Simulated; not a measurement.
# How long does r²SCAN take for RhSe2?

The system is a crystal of composition RhSe2. A relaxation of cell and atoms at the r²SCAN level (12 atoms, 6×6×6 k mesh) took 1.8 min, on 4 threads of an Intel Xeon Platinum 8488C (Sapphire Rapids). Every run below took under five minutes.

Starting cell: 12 atoms, space group Pa-3, edges of 5.982 Å, angles of 90°, 17.84 Å³ per atom. Relaxations of cell and atoms, run with an electronic-structure code. Settings: no spin polarisation.
- PBE (plane waves to 420 eV with PAW; 4×4×4 mesh): 96 s on 1 thread of an Arm Neoverse V2; relaxed volume 18.81 Å³/atom, no gap
- r²SCAN (plane waves to 500 eV with PAW (an earlier set); 6×6×6 mesh): 1.8 min on 4 threads of an Intel Xeon Platinum 8488C (Sapphire Rapids); relaxed volume 18.44 Å³/atom, no gap

No ratio is drawn from the two times, since the runs differ in hardware and settings.

The r²SCAN run was launched with `dft run input.yaml --threads 4 --pin off --max-ram 10240MiB --backend cpu --events-out ev --progress --plain --runs-dir out`.

Each time is the wall time of a single run on a host shared with other jobs, which makes it rough. The program was a development build of December 2026, and later builds may differ in speed. The results hold for the settings shown, and need not be converged.
